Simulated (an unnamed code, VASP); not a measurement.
How long does HSE06 take for Be4In4N4Se4?

The system is an interface cell of composition Be4In4N4Se4. A run at the HSE06 level (16 atoms, 6×4×2 k mesh) needed 1.7 min in the unnamed code, on 4 threads of an AMD EPYC 9R45 (Zen 5).

Cell: 16 atoms, edges of 3.570, 5.049 and 14.503 Å, angles of 90°. Single point with fields on a grid, run with the unnamed code. Settings: plane waves to 420 eV with PAW (an earlier set); a 6×4×2 k mesh; no spin polarisation. HSE06 took 1.7 min on 4 threads of an AMD EPYC 9R45 (Zen 5). Result: gap 0.97 eV.

The cell is the same as above. Single point with forces and stress, run with VASP 6.6.1. Settings: plane waves to 520 eV with PAW (Be, In_d, N, Se); an 8×6×2 k mesh; no spin polarisation; PBE with 1 MPI rank on an AMD EPYC (Zen 5). Result: gap 0.26 eV, largest force 0.015 eV/Å.

The HSE06 run was launched with:
    dft run input.yaml --threads 4 --pin off --max-ram 10240MiB --backend cpu --events-out ev --progress --plain --runs-dir out

Times are wall-clock times, each measured once on a host shared with other jobs, which makes it rough. The times of the unnamed code are those of a development build of December 2026. Gaps lie between the cell's highest filled and lowest empty level on the k mesh. Results belong to these settings; their convergence is not shown here.
